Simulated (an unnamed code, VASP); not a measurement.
# Cd9Zn7Se16: results and run times by method

The system is an interface cell of composition Cd9Zn7Se16. A run at the HSE06 level (32 atoms, 4×4×1 k mesh) needed 62 s in the unnamed code, on one NVIDIA GB300 GPU and 8 threads of an Arm Neoverse V2.

Cell: 32 atoms, edges of 3.977, 3.977 and 56.630 Å, angles of 90°, 90° and 120°. Single point with forces, populations and analysis of states, computed with the unnamed code. Settings: plane waves to 420 eV with PAW; a 4×4×1 k mesh; no spin polarisation. HSE06 took 62 s on one NVIDIA GB300 GPU and 8 threads of an Arm Neoverse V2. Result: gap 0.81 eV, largest force 0.071 eV/Å.

The cell is the same as above. Single point with forces and stress, computed with VASP 6.6.1. Settings: plane waves to 400 eV with PAW (Cd, Se, Zn); a 6×6×1 k mesh; no spin polarisation; PBEsol with 1 MPI rank on an Intel Xeon (Emerald Rapids). Result: gap 0.09 eV, largest force 0.037 eV/Å.

The HSE06 run was launched with `dft run in.yaml --threads 8 --pin off --max-ram 118750MiB --runs-dir r --events-out ev --progress --plain --backend cuda --devices 0,`.

Times are wall-clock times, each measured once on a shared host, where other jobs can slow it. Other jobs may have used the GPU too. The unnamed code was a development build of December 2026, and later builds may differ in speed. Gaps lie between the cell's highest filled and lowest empty level on the k mesh. Results belong to these settings; their convergence is not shown here.
